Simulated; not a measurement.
# Timings for C2H12CuNSSi2: PBE, PBE0 and more

C2H12CuNSSi2 has 19 atoms, and is taken here with a charge of +1 and with spin multiplicity 2. A run at the PBE0-D4/def2-TZVP level (321 basis functions) took 34 s, on 4 threads of an Arm Neoverse V1.

Neighbour distances include: Cu–S 2.15 Å, Cu–Si 2.98 Å, Cu–N 1.83 Å, C–S 1.82 Å. Single points, computed with an electronic-structure code. Settings: def2-TZVP (321 functions); unrestricted; no search from other starts. Hardware for each run: 4 threads of an Arm Neoverse V1.

| Method | Energy (hartree) | Wall time | Notes |
| --- | --- | --- | --- |
| PBE-D4 | −2754.88333 | 13 s | started from an earlier run |
| r²SCAN-D4 | −2755.60468 | 30 s | started from an earlier run |
| PBE0-D4 | −2754.98069 | 34 s |  |

No ratio to PBE-D4 is drawn for r²SCAN-D4 or PBE0-D4, because of different settings or a start from an earlier run.

The PBE0-D4 run was launched with `dft run in.yaml --threads 4 --pin off --events-out ev --progress --plain --max-ram 4787MiB`.

Times are wall-clock times, each measured once on a shared host, where other jobs can slow it. The program was a development build of December 2026, and later builds may differ in speed. The results hold for the settings shown, and need not be converged.
